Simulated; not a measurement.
Si2SbF at 2 levels of theory: results, times and hardware

Si2SbF (SMILES F[Si]#[Sb]=[Si]) has 4 atoms, and is taken here as neutral and with spin multiplicity 1. A run at the r²SCAN-D4/def2-SVP level (76 basis functions) needed 1.2 s, on 2 threads of an Intel Xeon at 2.7 GHz.

Neighbour distances: Si–Sb 2.40 to 2.52 Å, Si–F 1.67 Å. Single points, computed with an electronic-structure code. Each run used 2 threads of an Intel Xeon at 2.7 GHz.

Method     Basis                    Energy (hartree)  Wall time  Notes
r²SCAN-D4  def2-SVP (76 functions)  −918.79065        1.2 s      no search from other starts; core potential
HF         STO-3G (50 functions)    −6920.52612       1.2 s

No cost ratio is given, since the runs differ in settings.

The r²SCAN-D4/def2-SVP run was launched with:
    dft run input.yaml --threads 2 --pin off --max-ram 4350MiB --events-out events.jsonl --progress --plain --runs-dir runs

Times are wall-clock times, each measured once on a shared host, where other jobs can slow it. The times of the program are those of a development build of December 2026. Unless noted, its times include a search for a lower state from other starts. The results hold for the settings shown, and need not be converged.
